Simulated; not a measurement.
# How long does CCSD(T) take for C5Si3?

C5Si3 has 8 atoms, and is taken here as neutral and with spin multiplicity 1. A run at the CCSD(T)/def2-SVP level (124 basis functions) finished in 8.5 s, on 4 threads of an Arm Neoverse V1, building on an earlier run. Every run below took under ten seconds.

Neighbour distances: Si–C 1.77 to 1.97 Å, C–C 1.41 to 1.48 Å. Single points, computed with an electronic-structure code. Settings: no search from other starts. Each one ran with 4 threads of an Arm Neoverse V1.

| Method | Basis | Energy (hartree) | Correlation energy (hartree) | HOMO–LUMO gap (eV) | Wall time | Notes |
| --- | --- | --- | --- | --- | --- | --- |
| PBE-D4 | def2-TZVP (266 functions) | −1058.22551 | – | 1.87 | 3.3 s | started from an earlier run |
| r²SCAN-D4 | def2-TZVP (266 functions) | −1058.68488 | – | 2.14 | 7.5 s | started from an earlier run |
| B3LYP-D4 | def2-TZVP (266 functions) | −1058.94397 | – | 3.36 | 5.5 s | started from an earlier run |
| LC-ωPBE | def2-TZVP (266 functions) | −1058.39116 | – | 8.19 | 4.7 s | started from an earlier run |
| PBE0 | 6-31G* (124 functions) | −1058.14954 | – | – | 2.1 s |  |
| MP2 | def2-TZVP (266 functions) | −1057.02213 | −1.04714 | – | 5.5 s | 20 frozen orbitals; started from an earlier run |
| RPA@PBE | def2-TZVP (266 functions) | −1057.53760 | −1.64566 | – | 9.0 s | 20 frozen orbitals; started from an earlier run |
| CCSD(T) | def2-SVP (124 functions) | −1056.41195 | −0.94668 | – | 8.5 s | 20 frozen orbitals; started from an earlier run |

No ratio to PBE-D4/def2-TZVP is drawn for the higher levels, because of different settings or a start from an earlier run.

The CCSD(T)/def2-SVP run was launched with `dft run in.yaml --threads 4 --pin off --events-out ev --progress --plain --max-ram 8704MiB`.

Times are wall-clock times, each measured once on a shared host, where other jobs can slow it. The times of the program are those of a development build of December 2026. The results hold for the settings shown, and need not be converged.
